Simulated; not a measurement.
# CH3Al2O at 6 levels of theory: results, times and hardware

CH3Al2O has 7 atoms, and is taken here with a charge of −1 and with spin multiplicity 1. A run at the CCSD(T)/def2-TZVPPD level (224 basis functions) took 80 s, on 2 threads of an Arm Neoverse V2.

Neighbour distances include: Al–Al 2.54 Å, Al–O 1.63 Å, Al–C 1.95 to 2.03 Å, Al–H 1.64 Å. Single points, computed with an electronic-structure code. Settings: def2-TZVPPD (224 functions). Each run used 2 threads of an Arm Neoverse V2.

| Method | Energy (hartree) | Correlation energy (hartree) | HOMO–LUMO gap (eV) | Wall time | Notes |
| --- | --- | --- | --- | --- | --- |
| PBE-D4 | −599.69003 | – | – | 3.4 s |  |
| r²SCAN-D4 | −599.97028 | – | – | 7.0 s |  |
| B3LYP-D4 | −600.13904 | – | – | 4.2 s |  |
| PBE0-D4 | −599.72450 | – | 3.14 | 4.1 s |  |
| ωB97M-V | −600.00413 | – | – | 15 s |  |
| CCSD(T) | −598.99517 | −0.64531 | – | 80 s | 12 frozen orbitals |

At the same numerical settings on the same kind of machine, r²SCAN-D4 took about 2.1 times as long as PBE-D4, ωB97M-V about 4.3 times and CCSD(T) about 24 times.

The CCSD(T) run was launched with `dft run in.yaml --threads 2 --pin off --events-out ev --progress --plain --max-ram 4352MiB`.

Each time is the wall time of a single run on a shared host, where other jobs can slow it. The times of the program are those of a development build of December 2026. Unless noted, its times include a search for a lower state from other starts. Results belong to these settings; their convergence is not shown here.
